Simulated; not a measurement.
What r²SCAN and CCSD(T) cost for C2HFTe

C2HFTe (SMILES FC=C=[Te]) has 5 atoms, and is taken here as neutral and with spin multiplicity 1. A run at the CCSD(T)/def2-TZVPP level (157 basis functions) took 43 s, on 1 thread of an Arm Neoverse V1. Every run below took under a minute.

Neighbour distances: C–Te 1.91 Å, C–F 1.33 Å, C–C 1.32 Å, C–H 1.10 Å. Single points, computed with an electronic-structure code. Settings: core potential. Each run used 1 thread of an Arm Neoverse V1.

Method   Basis                       Energy (hartree)  Correlation energy (hartree)  HOMO–LUMO gap (eV)  Dipole (D)  Wall time  Notes
PBE0     def2-TZVPD (182 functions)  −444.48318        –                             2.81                1.28        8.1 s      also forces
CCSD(T)  def2-TZVPP (157 functions)  −443.76546        −1.03732                      –                   –           43 s       7 frozen orbitals

No ratio is drawn from the two times, since the runs differ in settings.

Another geometry was used too. Neighbour distances: C–Te 1.91 Å, C–F 1.36 Å, C–C 1.30 Å, C–H 1.08 Å. Single point, run with an electronic-structure code. Settings: def2-SVP (73 functions); no search from other starts; core potential. r²SCAN-D4 took 1.7 s on 1 thread of an Arm Neoverse V1. Result: energy −444.45579 hartree.

The CCSD(T)/def2-TZVPP run was launched with:
    dft run input.yaml --threads 1 --pin off --max-ram 2610MiB --events-out events.jsonl --progress --plain --runs-dir runs

Times are wall-clock times, each measured once on a shared host, where other jobs can slow it. The times of the program are those of a development build of December 2026. Unless noted, its times include a search for a lower state from other starts. The results hold for the settings shown, and need not be converged.
